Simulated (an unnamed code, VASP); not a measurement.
# Timings for Na3Li5S4: PBEsol and r²SCAN

The system is a periodic cell of composition Na3Li5S4. A run at the r²SCAN level (96 atoms, 1×1×1 shifted k mesh) took 5.3 h in VASP, with 4 MPI ranks on an AMD EPYC 7R43 (Zen 3).

Cell: 96 atoms, space group P1, edges of 12.064 Å, angles of 90°, 18.29 Å³ per atom. Single points with forces and stress, run with VASP 6.6.1. Settings: a 1×1×1 shifted k mesh; no spin polarisation; symmetry off.

| Method | Basis | Gap (eV) | Pressure (GPa) | Largest force (eV/Å) | Wall time | Hardware | Notes |
| --- | --- | --- | --- | --- | --- | --- | --- |
| PBEsol | PAW (Li_sv, Na_pv, S), 750 eV | 3.60 | 0.0 | 0.021 | 22 min | 4 MPI ranks, AMD EPYC 9R45 (Zen 5) | also fields on a grid |
| r²SCAN | PAW (Li_sv, Na_pv, S), 830 eV | 4.27 | 0.3 | 0.073 | 5.3 h | 4 MPI ranks, AMD EPYC 7R43 (Zen 3) |  |

No cost ratio is given, since the runs differ in hardware and settings. The time of r²SCAN includes a first step with PBE, which took 63 min. A busy host probably lengthened the run of r²SCAN.

The cell is the same as above. Single point with forces, populations and analysis of states, run with the unnamed code. Settings: plane waves to 500 eV with PAW; a 1×1×1 shifted k mesh; no spin polarisation; symmetry off. r²SCAN result: gap 4.30 eV, largest force 0.070 eV/Å.

Each step of the r²SCAN (VASP) run was launched with `mpirun -np 4 vasp_std > vasp.out`.

Each time is the wall time of a single run on a shared host, where other jobs can slow it. Gaps are read on the k mesh, which can miss the band edges. The results hold for the settings shown, and need not be converged.
